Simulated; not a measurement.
# The cost of calculations on TiSi23O48

The system is a supercell of composition TiSi23O48. A run at the HSE06 level (72 atoms, 1×1×1 shifted k mesh) finished in 11 s, on one NVIDIA GB200 GPU and 8 threads of an Arm Neoverse V2. Every run below took under a minute.

Cell: 72 atoms, edges of 9.902, 9.902 and 10.886 Å, angles of 90°, 90° and 120°, 12.84 Å³ per atom. Single point with forces, populations and analysis of states, computed with an electronic-structure code. Settings: plane waves to 420 eV with PAW; a 1×1×1 shifted k mesh; no spin polarisation; symmetry off. HSE06 took 11 s on one NVIDIA GB200 GPU and 8 threads of an Arm Neoverse V2. Result: gap 6.71 eV, largest force 0.295 eV/Å.

Starting cell: 72 atoms, edges of 9.902, 9.902 and 10.886 Å, angles of 90°, 90° and 120°, 12.84 Å³ per atom. Its atoms' positions may differ from those above. Relaxation of the atoms, computed with an electronic-structure code. Further output: populations. Settings: plane waves to 420 eV with PAW; a 1×1×1 shifted k mesh; no spin polarisation; symmetry off. PBEsol took 4.1 s on one NVIDIA GB200 GPU and 8 threads of an Arm Neoverse V2. Result: gap 4.81 eV.

The HSE06 run was launched with `dft run in.yaml --threads 8 --pin off --max-ram 118750MiB --runs-dir r --events-out ev --progress --plain --backend cuda --devices 0, --max-vram 170GiB`.

Each time is the wall time of a single run on a shared host, where other jobs can slow it. Other jobs may have used the GPU too. The program was a development build of December 2026, and later builds may differ in speed. Gaps lie between the cell's highest filled and lowest empty level on the k mesh. The 1×1×1 mesh is coarse, and a denser one would cost more. Results belong to these settings; their convergence is not shown here.
